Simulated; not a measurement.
# CH2MgNSi at 2 levels of theory: results, times and hardware

CH2MgNSi has 6 atoms, and is taken here as neutral and with spin multiplicity 2. A run at the r²SCAN-D4/def2-SVP level (74 basis functions) took 2.1 s, on 2 threads of an Intel Xeon at 2.7 GHz. Every run below took under ten seconds.

Neighbour distances include: Mg–Si 2.98 Å, Si–N 1.65 Å, Mg–N 2.62 Å, Mg–C 2.06 Å. Single points, computed with an electronic-structure code. Settings: unrestricted. Each one ran with 2 threads of an Intel Xeon at 2.7 GHz.

| Method | Basis | Energy (hartree) | Wall time | Notes |
| --- | --- | --- | --- | --- |
| r²SCAN-D4 | def2-SVP (74 functions) | −583.18241 | 2.1 s | no search from other starts |
| HF | STO-3G (30 functions) | −574.89286 | 0.34 s |  |

No ratio is drawn from the two times, since the runs differ in settings. ⟨S²⟩ of the unrestricted determinant reaches 1.16, against 0.75 for a pure spin state.

The r²SCAN-D4/def2-SVP run was launched with `dft run input.yaml --threads 2 --pin off --max-ram 4350MiB --events-out events.jsonl --progress --plain --runs-dir runs`.

Times are wall-clock times, each measured once on a host shared with other jobs, which makes it rough. The program was a development build of December 2026, and later builds may differ in speed. Unless noted, its times include a search for a lower state from other starts. Results belong to these settings; their convergence is not shown here.
